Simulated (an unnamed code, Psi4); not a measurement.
# Timings for AlH2SOF: B3LYP and more

AlH2SOF has 6 atoms, and is taken here with a charge of +1 and with spin multiplicity 2. A run at the B3LYP/6-31G* level (72 basis functions) finished in 3.9 s in the unnamed code, on 1 thread of an AMD EPYC 9R45 (Zen 5).

Neighbour distances include: Al–S 2.17 Å, Al–F 1.64 Å, Al–O 1.68 Å, S–H 1.34 Å. Single points, computed with the unnamed code. Settings: unrestricted. Each one ran with 1 thread of an AMD EPYC 9R45 (Zen 5).

| Method | Basis | Energy (hartree) | Wall time |
| --- | --- | --- | --- |
| HF | 3-21G (48 functions) | −810.47520 | 0.64 s |
| B3LYP | 6-31G* (72 functions) | −816.67568 | 3.9 s |

No cost ratio is given, since the runs differ in settings.

Another geometry was used too. Neighbour distances include: Al–S 2.18 Å, Al–F 1.65 Å, Al–O 1.69 Å, S–H 1.35 Å. Single point, run with Psi4 1.11. Settings: def2-mTZVP (93 functions); unrestricted; density fitting. B97-3c result: energy −816.51304 hartree.

The B3LYP/6-31G* run was launched with `dft run input.yaml --threads 1 --pin off --max-ram 2610MiB --events-out events.jsonl --progress --plain --runs-dir runs`.

Times are wall-clock times, each measured once on a shared host, where other jobs can slow it. The times of the unnamed code are those of a development build of December 2026. Unless noted, its times include a search for a lower state from other starts. The results hold for the settings shown, and need not be converged.
